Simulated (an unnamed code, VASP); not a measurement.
# MgTl2Se2: results and run times by method

The system is a periodic cell of composition MgTl2Se2. A relaxation of cell and atoms at the r²SCAN+rVV10 level (10 atoms, 4×4×4 k mesh) took 2.5 min in the unnamed code, on 4 threads of an Intel Xeon Platinum 8488C (Sapphire Rapids).

Starting cell: 10 atoms, edges of 6.636, 8.237 and 6.737 Å, angles of 61.4°, 80.2° and 61.6°, 28.39 Å³ per atom. Relaxation of cell and atoms, computed with the unnamed code. Settings: plane waves to 500 eV with PAW; a 4×4×4 k mesh; no spin polarisation. r²SCAN+rVV10 took 2.5 min on 4 threads of an Intel Xeon Platinum 8488C (Sapphire Rapids). Result: relaxed volume 29.01 Å³/atom, gap 1.79 eV.

The cell is the same as at the start above. Single point with forces and stress, run with VASP 6.6.1. Settings: plane waves to 600 eV with PAW (Mg, Se, Tl_d); a 4×4×4 k mesh; no spin polarisation. PBEsol result: gap 1.34 eV, pressure 0.0 GPa.

The r²SCAN+rVV10 run was launched with `dft run input.yaml --threads 4 --pin off --max-ram 4608MiB --backend cpu --events-out ev --progress --plain --runs-dir out`.

Times are wall-clock times, each measured once on a host shared with other jobs, which makes it rough. The times of the unnamed code are those of a development build of December 2026. Gaps are read on the k mesh, which can miss the band edges. Results belong to these settings; their convergence is not shown here.
